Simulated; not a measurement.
# Timings for C2H8InSi: PBE0, CCSD(T) and more

C2H8InSi (SMILES C[SiH2][In+][CH3]) has 12 atoms, and is taken here with a charge of +1 and with spin multiplicity 1. A run at the CCSD(T)/def2-SVP level (112 basis functions) took 6.0 s, on 2 threads of an Intel Xeon 6975P-C (Granite Rapids).

Neighbour distances include: In–Si 2.61 Å, In–C 2.13 Å, Si–C 1.87 Å, Si–H 1.49 Å. Single points, run with an electronic-structure code. Settings: core potential. Hardware for each run: 2 threads of an Intel Xeon 6975P-C (Granite Rapids).

| Method | Basis | Energy (hartree) | Correlation energy (hartree) | HOMO–LUMO gap (eV) | Wall time | Notes |
| --- | --- | --- | --- | --- | --- | --- |
| PBE0 | def2-TZVPD (245 functions) | −560.23699 | – | 5.54 | 5.1 s | also forces |
| MP2 | def2-TZVPP (266 functions) | −559.11526 | −0.74688 | – | 4.2 s | 11 frozen orbitals |
| CCSD(T) | def2-SVP (112 functions) | −558.70444 | −0.53460 | – | 6.0 s | 11 frozen orbitals |

No ratio to PBE0/def2-TZVPD is drawn for MP2/def2-TZVPP or CCSD(T)/def2-SVP, since the runs differ in settings.

The CCSD(T)/def2-SVP run was launched with `dft run input.yaml --threads 2 --pin off --max-ram 4350MiB --events-out events.jsonl --progress --plain --runs-dir runs`.

Each time is the wall time of a single run on a host shared with other jobs, which makes it rough. The program was a development build of December 2026, and later builds may differ in speed. Unless noted, its times include a search for a lower state from other starts. The results hold for the settings shown, and need not be converged.
